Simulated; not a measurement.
# C4H9O2P at 3 levels of theory: results, times and hardware

C4H9O2P (SMILES C=C(C)P(C)(=O)O) has 16 atoms, and is taken here as neutral and with spin multiplicity 1. A run at the CCSD(T)/def2-SVP level (147 basis functions) finished in 35 s, on 4 threads of an Arm Neoverse V1.

Neighbour distances include: P–O 1.49 to 1.65 Å, C–P 1.82 to 1.83 Å, C–C 1.34 to 1.51 Å, O–H 0.97 Å. Single points, computed with an electronic-structure code. Hardware for each run: 4 threads of an Arm Neoverse V1.

| Method | Basis | Energy (hartree) | Correlation energy (hartree) | Wall time | Notes |
| --- | --- | --- | --- | --- | --- |
| MP2 | def2-TZVPP (354 functions) | −648.68542 | −1.30820 | 10 s | 11 frozen orbitals |
| CCSD(T) | def2-SVP (147 functions) | −648.00906 | −1.14074 | 35 s | 11 frozen orbitals |

No ratio is drawn from the two times, since the runs differ in settings.

Another geometry was used too. Neighbour distances include: P–O 1.47 to 1.62 Å, C–P 1.82 to 1.83 Å, C–C 1.32 to 1.49 Å, O–H 0.96 Å. Single point, run with an electronic-structure code. Settings: def2-SVP (147 functions); no search from other starts. r²SCAN-D4 took 2.0 s on 4 threads of an Arm Neoverse V1. Result: energy −649.14324 hartree.

The CCSD(T)/def2-SVP run was launched with `dft run input.yaml --threads 4 --pin off --max-ram 7830MiB --events-out events.jsonl --progress --plain --runs-dir runs`.

Times are wall-clock times, each measured once on a host shared with other jobs, which makes it rough. The program was a development build of December 2026, and later builds may differ in speed. Unless noted, its times include a search for a lower state from other starts. Results belong to these settings; their convergence is not shown here.
